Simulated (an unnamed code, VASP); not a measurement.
# SrCaF4 at 5 levels of theory: results, times and hardware

The system is a crystal of composition SrCaF4. A run at the HSE06 level (6 atoms, 4×4×4 k mesh) took 51 s in the unnamed code, on one NVIDIA H100 GPU and 2 threads of an AMD EPYC 7R13 (Zen 3).

Cell: 6 atoms, space group P4/mmm, edges of 3.963, 3.963 and 5.647 Å, angles of 90°, 14.78 Å³ per atom. Single points with forces, stress and bands on a path, computed with the unnamed code. Settings: no spin polarisation.
- PBE (plane waves to 420 eV with PAW; 6×6×4 mesh): 3.9 s on 2 threads of an AMD EPYC 7R13 (Zen 3); gap 6.99 eV, pressure 2.8 GPa, largest force 0.022 eV/Å
- r²SCAN (plane waves to 500 eV with PAW; 6×6×4 mesh): 5.2 s on 2 threads of an AMD EPYC 7R13 (Zen 3); gap 7.60 eV, pressure 0.0 GPa, largest force 0.002 eV/Å
- HSE06 (plane waves to 420 eV with PAW; 4×4×4 mesh): 51 s on one NVIDIA H100 GPU and 2 threads of an AMD EPYC 7R13 (Zen 3); gap 9.06 eV, pressure 1.0 GPa, largest force 0.036 eV/Å
- PBE0 (plane waves to 420 eV with PAW; 4×4×4 mesh; also fields on a grid): 38 s on one NVIDIA H100 GPU and 2 threads of an AMD EPYC 7R13 (Zen 3); gap 9.83 eV, pressure 0.8 GPa, largest force 0.035 eV/Å

No ratio to PBE is drawn for r²SCAN, HSE06 or PBE0, since the runs differ in hardware or settings. A busy host probably lengthened the runs of HSE06 and PBE0.

Starting cell: 6 atoms, space group P4/mmm, edges of 4.014, 4.014 and 5.710 Å, angles of 90°, 15.33 Å³ per atom. Relaxations of cell and atoms, run with VASP 6.6.1. Settings: a 6×6×4 k mesh; no spin polarisation.
- PBEsol (plane waves to 600 eV with PAW (Ca_sv, F, Sr_sv)): relaxed volume 14.62 Å³/atom, gap 6.85 eV
- r²SCAN (plane waves to 660 eV with PAW (Ca_sv, F, Sr_sv)): relaxed volume 14.82 Å³/atom, gap 7.58 eV

r²SCAN includes a first relaxation with PBE.

Each step of the r²SCAN (VASP) run was launched with `mpirun -np 1 vasp_std > vasp.out`.

Times are wall-clock times, each measured once on a shared host, where other jobs can slow it. Other jobs may have used the GPU too. The times of the unnamed code are those of a development build of December 2026. Gaps are read on the k mesh, which can miss the band edges. The results hold for the settings shown, and need not be converged.
